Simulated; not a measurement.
# What BLYP and CCSD(T) cost for C2H3AlS2

C2H3AlS2 has 8 atoms, and is taken here as neutral and with spin multiplicity 1. A run at the CCSD(T)/def2-TZVPP level (230 basis functions) finished in 86 s, on 2 threads of an AMD EPYC 7R13 (Zen 3). Every run below took under five minutes.

Neighbour distances include: S–S 2.11 Å, Al–S 2.18 to 2.76 Å, C–S 1.77 Å, Al–C 1.94 Å. Single points, run with an electronic-structure code. Each one ran with 2 threads of an AMD EPYC 7R13 (Zen 3).

| Method | Basis | Energy (hartree) | Correlation energy (hartree) | HOMO–LUMO gap (eV) | Dipole (D) | Wall time | Notes |
| --- | --- | --- | --- | --- | --- | --- | --- |
| BLYP-D4 | def2-TZVPP (230 functions) | −1116.88804 | – | 2.39 | – | 3.0 s |  |
| revPBE-D4 | def2-TZVPP (230 functions) | −1116.70813 | – | 2.45 | – | 2.6 s |  |
| B97M-V | def2-TZVPP (230 functions) | −1116.64490 | – | 2.80 | – | 10 s |  |
| r²SCAN-D4 | def2-TZVPP (230 functions) | −1116.77415 | – | 2.76 | 2.21 | 6.5 s | also forces |
| HSE06-D4 | def2-TZVPP (230 functions) | −1116.39514 | – | 3.44 | – | 4.3 s |  |
| PBE0-D4 | def2-TZVPP (230 functions) | −1116.42030 | – | 4.20 | – | 4.5 s |  |
| ωB97X-V | def2-TZVPP (230 functions) | −1116.71046 | – | 8.32 | – | 9.5 s |  |
| B2PLYP | def2-TZVPP (230 functions) | −1116.45813 | – | – | – | 7.0 s | 17 frozen orbitals |
| MP2 | def2-QZVPP (414 functions) | −1115.34411 | −0.78684 | – | – | 26 s | 17 frozen orbitals |
| RPA@PBE | def2-TZVPP (230 functions) | −1115.68378 | −1.22245 | – | – | 6.5 s | 17 frozen orbitals |
| CCSD(T) | def2-TZVPP (230 functions) | −1115.33992 | −0.81508 | – | – | 86 s | 17 frozen orbitals |

With matching settings and hardware, B2PLYP/def2-TZVPP took about 2.4 times as long as BLYP-D4/def2-TZVPP, RPA@PBE/def2-TZVPP about 2.2 times and CCSD(T)/def2-TZVPP about 29 times. No ratio to BLYP-D4/def2-TZVPP is drawn for r²SCAN-D4/def2-TZVPP or MP2/def2-QZVPP, since the runs differ in settings.

The CCSD(T)/def2-TZVPP run was launched with `dft run in.yaml --threads 2 --pin off --events-out ev --progress --plain --max-ram 4352MiB`.

Times are wall-clock times, each measured once on a shared host, where other jobs can slow it. The times of the program are those of a development build of December 2026. Unless noted, its times include a search for a lower state from other starts. The results hold for the settings shown, and need not be converged.
